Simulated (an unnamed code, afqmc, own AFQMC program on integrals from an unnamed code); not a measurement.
# The cost of calculations on Al2NH

Al2NH has 4 atoms, and is taken here as neutral and with spin multiplicity 1. A run at the CCSDT(Q)/cc-pVTZ level (112 basis functions) needed 12 s in the unnamed code, on one NVIDIA H100 GPU and 2 threads of an AMD EPYC 7R13 (Zen 3).

Neighbour distances: Al–Al 2.75 Å, Al–N 1.64 Å, N–H 1.00 Å. Single points, computed with the unnamed code.

| Method | Basis | Energy (hartree) | Correlation energy (hartree) | Dipole (D) | Wall time | Hardware | Notes |
| --- | --- | --- | --- | --- | --- | --- | --- |
| PBE | cc-pVTZ (112 functions) | −539.85017 | – | – | 12 s | 1 thread, AMD EPYC 7R13 (Zen 3) | unrestricted |
| r²SCAN | cc-pVTZ (112 functions) | −540.09122 | – | 3.83 | 23 s | 1 thread, AMD EPYC 7R13 (Zen 3) | unrestricted; also forces |
| HF | cc-pVTZ (112 functions) | −538.83039 | – | – | 26 s | 1 thread, AMD EPYC 7R13 (Zen 3) | unrestricted |
| B3LYP | cc-pVTZ (112 functions) | −540.22502 | – | – | 4.0 s | 1 thread, AMD EPYC 7R13 (Zen 3) | unrestricted |
| HSE06 | cc-pVDZ (55 functions) | −539.83354 | – | – | 7.0 s | 1 thread, Intel Xeon at 2.5 GHz | unrestricted |
| PBE0 | cc-pVTZ (112 functions) | −539.88511 | – | 4.45 | 5.5 s | 1 thread, AMD EPYC 7R13 (Zen 3) | unrestricted; also forces |
| PBE-QIDH | cc-pVTZ (112 functions) | −539.69490 | – | – | 15 s | 1 thread, AMD EPYC 7R13 (Zen 3) | 11 frozen orbitals; unrestricted |
| MP2 | cc-pVDZ (55 functions) | −539.03846 | −0.24546 | – | 39 s | 1 thread, Intel Xeon at 2.5 GHz | 11 frozen orbitals; unrestricted; also forces |
| RPA@PBE | cc-pVTZ (112 functions) | −539.37643 | −0.58554 | – | 15 s | 1 thread, AMD EPYC 7R13 (Zen 3) | 11 frozen orbitals; unrestricted |
| MRCISD+Q(8,8) | cc-pVDZ (55 functions) | −539.11061 | – | – | 33 s | 1 thread, Intel Xeon at 2.5 GHz | frozen core |
| CCSD(T) | cc-pVTZ (112 functions) | −539.20655 | −0.37615 | – | 73 s | 1 × NVIDIA H100 + 2 threads, AMD EPYC 7R13 (Zen 3) | 11 frozen orbitals; unrestricted; also forces |
| CCSDT(Q) | cc-pVTZ (112 functions) | −539.21022 | −0.38087 | – | 12 s | 1 × NVIDIA H100 + 2 threads, AMD EPYC 7R13 (Zen 3) | 11 frozen orbitals |

No ratio to PBE/cc-pVTZ is drawn for the higher levels, because of different hardware or settings or searches for a lower state. ⟨S²⟩ of the unrestricted determinant reaches 0.72, against 0.00 for a pure spin state. The T1 diagnostic reaches 0.074, so coupled cluster is less dependable here than usual.

The geometry is the same as above. Single point, computed with afqmc (an in-house AFQMC program). Settings: cc-pVDZ (55 functions); 12 correlated electrons; integrals made beforehand. AFQMC/HF (phaseless, with the HF trial state; statistical error 3.57 millihartree) result: energy −539.12207 hartree.

The CCSDT(Q)/cc-pVTZ run was launched with `dft run in.yaml --threads 2 --pin off --events-out ev --progress --plain --max-ram 23808MiB --backend cuda --devices 0, --max-vram 18GiB`.

Times are wall-clock times, each measured once on a host shared with other jobs, which makes it rough. Other jobs may have used the GPU too. The times of the unnamed code are those of a development build of December 2026. Unless noted, its times include a search for a lower state from other starts. The results hold for the settings shown, and need not be converged.
